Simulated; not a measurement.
# CHFGeN: results and run times by method

CHFGeN (SMILES N#[C][GeH][F]) has 5 atoms, and is taken here as neutral and with spin multiplicity 2. A run at the CCSD(T)/cc-pVDZ level (74 basis functions) finished in 49 s, on 1 thread of an Arm Neoverse V2. Every run below took under five minutes.

Neighbour distances: Ge–F 1.73 Å, Ge–C 1.92 Å, C–N 1.15 Å, Ge–H 1.54 Å. Single points, run with an electronic-structure code. Settings: cc-pVDZ (74 functions); unrestricted. Hardware for each run: 1 thread of an Arm Neoverse V2.

| Method | Energy (hartree) | Correlation energy (hartree) | Wall time | Notes |
| --- | --- | --- | --- | --- |
| PBE | −2269.73010 | – | 8.7 s |  |
| revPBE | −2270.03417 | – | 8.7 s |  |
| r²SCAN | −2270.14756 | – | 23 s |  |
| HF | −2267.67583 | – | 6.3 s |  |
| CAM-B3LYP | −2270.29988 | – | 14 s |  |
| PBE0 | −2269.78267 | – | 12 s |  |
| ωB97M-V | −2270.08787 | – | 85 s |  |
| B2PLYP | −2269.68498 | – | 14 s | 12 frozen orbitals |
| MP2 | −2268.22838 | −0.55255 | 5.7 s | 12 frozen orbitals |
| RPA@PBE | −2268.48047 | −0.85933 | 13 s | 12 frozen orbitals |
| CCSD(T) | −2268.26592 | −0.59009 | 49 s | 12 frozen orbitals |

No ratio to PBE is drawn for the higher levels, because of different settings or searches for a lower state. MP2 gives 94 % of the correlation energy of CCSD(T).

The CCSD(T) run was launched with `dft run in.yaml --threads 1 --pin off --max-ram 2610MiB --events-out events.jsonl --progress --plain --runs-dir runs`.

Times are wall-clock times, each measured once on a host shared with other jobs, which makes it rough. The program was a development build of December 2026, and later builds may differ in speed. Unless noted, its times include a search for a lower state from other starts. Results belong to these settings; their convergence is not shown here.
